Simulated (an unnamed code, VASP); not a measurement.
# What r²SCAN cost for SrMgH4

The system is a crystal of composition SrMgH4. A relaxation of cell and atoms at the r²SCAN+rVV10 level (6 atoms, 6×6×6 k mesh) needed 25 min in VASP, with 1 MPI rank on an Intel Xeon.

Starting cell: 6 atoms, space group Cmmm, edges of 4.828, 4.828 and 3.663 Å, angles of 90°, 90° and 97°, 14.12 Å³ per atom. Relaxation of cell and atoms, computed with VASP 6.6.1. Settings: plane waves to 660 eV with PAW (H, Mg, Sr_sv); a 6×6×6 k mesh; no spin polarisation. r²SCAN+rVV10 took 25 min with 1 MPI rank on an Intel Xeon. Result: relaxed volume 14.35 Å³/atom, gap 1.82 eV.

The time of r²SCAN+rVV10 includes a first relaxation with PBE, which took 4.1 min.

Starting cell: 6 atoms, space group Cmmm, edges of 4.806, 4.806 and 3.220 Å, angles of 90°, 90° and 91.4°, 12.39 Å³ per atom. Relaxation of cell and atoms, run with the unnamed code. Settings: plane waves to 420 eV with PAW; a 4×4×6 k mesh; no spin polarisation; PBEsol. Result: relaxed volume 14.12 Å³/atom, gap 1.17 eV.

Each step of the r²SCAN+rVV10 run was launched with `mpirun -np 1 vasp_std > vasp.out`.

Each time is the wall time of a single run on a shared host, where other jobs can slow it. Gaps are read on the k mesh, which can miss the band edges. Results belong to these settings; their convergence is not shown here.
